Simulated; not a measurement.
# How long does CCSD(T) take for Li5H10?

Li5H10 has 15 atoms, and is taken here with a charge of −1 and with spin multiplicity 1. A run at the CCSD(T)/def2-TZVPD level (175 basis functions) finished in 26 s, on 4 threads of an Arm Neoverse V2, building on an earlier run.

Neighbour distances: Li–Li 2.34 to 2.75 Å, Li–H 1.73 to 1.99 Å, H–H 0.76 to 0.77 Å. No bond of normal length joins Li5H8 and H2, which come within 2.04 Å. Single points, computed with an electronic-structure code. Settings: def2-TZVPD (175 functions); no search from other starts; started from an earlier run. Each run used 4 threads of an Arm Neoverse V2.

| Method | Energy (hartree) | Correlation energy (hartree) | HOMO–LUMO gap (eV) | Wall time | Notes |
| --- | --- | --- | --- | --- | --- |
| PBE-D4 | −43.48403 | – | 2.68 | 1.9 s | also forces |
| revPBE-D4 | −43.65053 | – | 2.57 | 1.6 s |  |
| B97M-V | −43.80276 | – | 3.02 | 8.0 s |  |
| r²SCAN-D4 | −43.59021 | – | 3.28 | 2.7 s |  |
| HF | −43.03292 | – | 7.22 | 0.55 s |  |
| B3LYP-D4 | −43.71972 | – | 3.73 | 2.0 s |  |
| HSE06-D4 | −43.50749 | – | 3.41 | 1.9 s |  |
| PBE0-D4 | −43.51674 | – | 4.01 | 1.7 s |  |
| RPA@PBE | −43.85451 | −0.85052 | – | 3.7 s | no frozen orbitals |
| CCSD(T) | −43.49655 | −0.46363 | – | 26 s | no frozen orbitals |

No ratio to PBE-D4 is drawn for the higher levels, since the runs differ in settings.

The CCSD(T) run was launched with `dft run in.yaml --threads 4 --pin off --events-out ev --progress --plain --max-ram 3916MiB`.

Times are wall-clock times, each measured once on a shared host, where other jobs can slow it. The program was a development build of December 2026, and later builds may differ in speed. Results belong to these settings; their convergence is not shown here.
